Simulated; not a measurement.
# What PBEsol and r²SCAN cost for Na2S

The system is a periodic cell of composition Na2S. A run at the r²SCAN+rVV10 level (6 atoms, 6×6×6 k mesh) finished in 16 s, on 2 threads of an Arm Neoverse V2.

Starting cell: 6 atoms, space group P1, edges of 5.934, 5.970 and 5.963 Å, angles of 88.9°, 90.8° and 89.2°, 35.19 Å³ per atom. Relaxation of cell and atoms, run with an electronic-structure code. Further output: fields on a grid. Settings: plane waves to 420 eV with PAW; a 4×4×4 k mesh; no spin polarisation. PBEsol took 2.9 min on 2 threads of an Arm Neoverse V2. Result: relaxed volume 22.90 Å³/atom, gap 2.43 eV.

Another cell: 6 atoms, space group Pn-3m, edges of 5.963 Å, angles of 90°, 35.34 Å³ per atom. Single point with forces, stress, bands on a path and fields on a grid, run with an electronic-structure code. Settings: plane waves to 500 eV with PAW; a 6×6×6 k mesh; no spin polarisation. r²SCAN+rVV10 took 16 s on 2 threads of an Arm Neoverse V2. Result: gap 1.93 eV, pressure 0.0 GPa.

The r²SCAN+rVV10 run was launched with `dft run input.yaml --threads 2 --pin off --max-ram 2211MiB --backend cpu --events-out ev --progress --plain --runs-dir out`.

Each time is the wall time of a single run on a host shared with other jobs, which makes it rough. The program was a development build of December 2026, and later builds may differ in speed. Gaps are read on the k mesh, which can miss the band edges. The results hold for the settings shown, and need not be converged.
